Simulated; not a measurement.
# The cost of calculations on CH5AlN

CH5AlN has 8 atoms, and is taken here with a charge of +1 and with spin multiplicity 1. A run at the CCSD(T)/def2-TZVPP level (174 basis functions) needed 28 s, on 2 threads of an Arm Neoverse V1.

Neighbour distances include: Al–N 1.87 Å, C–N 1.29 Å, Al–H 1.56 to 1.77 Å, N–H 1.02 Å. No bond of normal length joins CH4AlN and H, which come within 0.89 Å. Single points, run with an electronic-structure code. Settings: def2-TZVPP (174 functions). Each run used 2 threads of an Arm Neoverse V1.

| Method | Energy (hartree) | Correlation energy (hartree) | HOMO–LUMO gap (eV) | Wall time | Notes |
| --- | --- | --- | --- | --- | --- |
| PBE-D4 | −337.68433 | – | – | 2.0 s |  |
| r²SCAN-D4 | −337.85274 | – | – | 4.1 s |  |
| B3LYP-D4 | −337.97131 | – | – | 2.7 s |  |
| PBE0-D4 | −337.70375 | – | 4.32 | 2.5 s |  |
| ωB97M-V | −337.86379 | – | – | 8.0 s |  |
| CCSD(T) | −337.29714 | −0.50636 | – | 28 s | 7 frozen orbitals |

At the same numerical settings on the same kind of machine, r²SCAN-D4 took about 2.1 times as long as PBE-D4, ωB97M-V about 4.1 times and CCSD(T) about 14 times.

The CCSD(T) run was launched with `dft run in.yaml --threads 2 --pin off --events-out ev --progress --plain --max-ram 4352MiB`.

Times are wall-clock times, each measured once on a host shared with other jobs, which makes it rough. The times of the program are those of a development build of December 2026. Unless noted, its times include a search for a lower state from other starts. The results hold for the settings shown, and need not be converged.
